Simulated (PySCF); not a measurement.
# How long does B3LYP take for C3H8BFO?

C3H8BFO (SMILES [BH3-][O+]1CCC1F) has 14 atoms, and is taken here as neutral and with spin multiplicity 1. An NMR calculation at the B3LYP/pcSseg-1 level (142 basis functions) finished in 18 s in PySCF, on 1 thread of an Arm Neoverse N1. Every run below took under a minute.

Neighbour distances include: C–F 1.33 Å, C–O 1.43 to 1.45 Å, B–O 1.63 Å, C–C 1.52 to 1.53 Å. NMR calculations, computed with PySCF 2.14.0 (with in-house routines). Settings: pcSseg-1 (142 functions); density fitting. Each run used 1 thread of an Arm Neoverse N1.

| Method | Mean C shielding (ppm) | Mean H shielding (ppm) | HOMO–LUMO gap (eV) | Wall time |
| --- | --- | --- | --- | --- |
| KT3 | 108.8 | 27.74 | 6.35 | 27 s |
| PBE | 104.1 | 27.57 | 6.24 | 27 s |
| B3LYP | 104.4 | 27.83 | 8.21 | 18 s |
| CAM-B3LYP | 108.0 | 27.76 | 11.07 | 24 s |
| PBE0 | 111.0 | 27.68 | 8.68 | 18 s |

With matching settings and hardware, PBE0 took about 0.66 times as long as PBE. A ratio under one can come from fewer iterations or a quieter host.

Each time is the wall time of a single run on a host shared with other jobs, which makes it rough. Results belong to these settings; their convergence is not shown here.
